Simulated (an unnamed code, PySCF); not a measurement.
Timings for C6H7FN2: CCSD(T) and more

C6H7FN2 (SMILES Cc1cnc(C)c(F)n1) has 16 atoms, and is taken here as neutral and with spin multiplicity 1. A run at the CCSD(T)/def2-SVP level (161 basis functions) took 41 s in the unnamed code, on 2 threads of an AMD EPYC 9R45 (Zen 5).

Neighbour distances: C–F 1.34 Å, C–N 1.31 to 1.33 Å, C–C 1.39 to 1.49 Å, C–H 1.08 to 1.09 Å. TDDFT calculations with polarisability, computed with PySCF 2.14.0 (with in-house routines). Settings: def2-SVPD (239 functions); density fitting. Hardware for each run: 1 thread of an Arm Neoverse V1.

Method   Lowest singlet excitation (eV)  HOMO–LUMO gap (eV)  Notes
HCTH407  4.09                            3.81                1 singlet and 2 triplets
PBE0     4.48                            6.03                6 singlets and 2 triplets

Another geometry was used too. Neighbour distances: C–F 1.34 Å, C–N 1.32 to 1.35 Å, C–C 1.41 to 1.50 Å, C–H 1.10 to 1.11 Å. Single points, run with the unnamed code. Each run used 2 threads of an AMD EPYC 9R45 (Zen 5).

Method   Basis                       Energy (hartree)  Correlation energy (hartree)  Wall time  Notes
MP2      def2-TZVPP (377 functions)  −441.39322        −1.61121                      11 s       9 frozen orbitals
CCSD(T)  def2-SVP (161 functions)    −440.68327        −1.40282                      41 s       9 frozen orbitals

No cost ratio is given, since the runs differ in settings.

Neighbour distances: C–F 1.34 Å, C–N 1.31 to 1.33 Å, C–C 1.39 to 1.49 Å, C–H 1.08 to 1.09 Å. Single point, computed with the unnamed code. Settings: def2-SVP (161 functions); no search from other starts. r²SCAN-D4 took 1.6 s on 2 threads of an AMD EPYC 9R45 (Zen 5). Result: energy −441.63848 hartree, HOMO–LUMO gap 4.18 eV.

The CCSD(T)/def2-SVP run was launched with:
    dft run input.yaml --threads 2 --pin off --max-ram 5220MiB --events-out events.jsonl --progress --plain --runs-dir runs

Times are wall-clock times, each measured once on a host shared with other jobs, which makes it rough. The times of the unnamed code are those of a development build of December 2026. Unless noted, its times include a search for a lower state from other starts. Results belong to these settings; their convergence is not shown here.
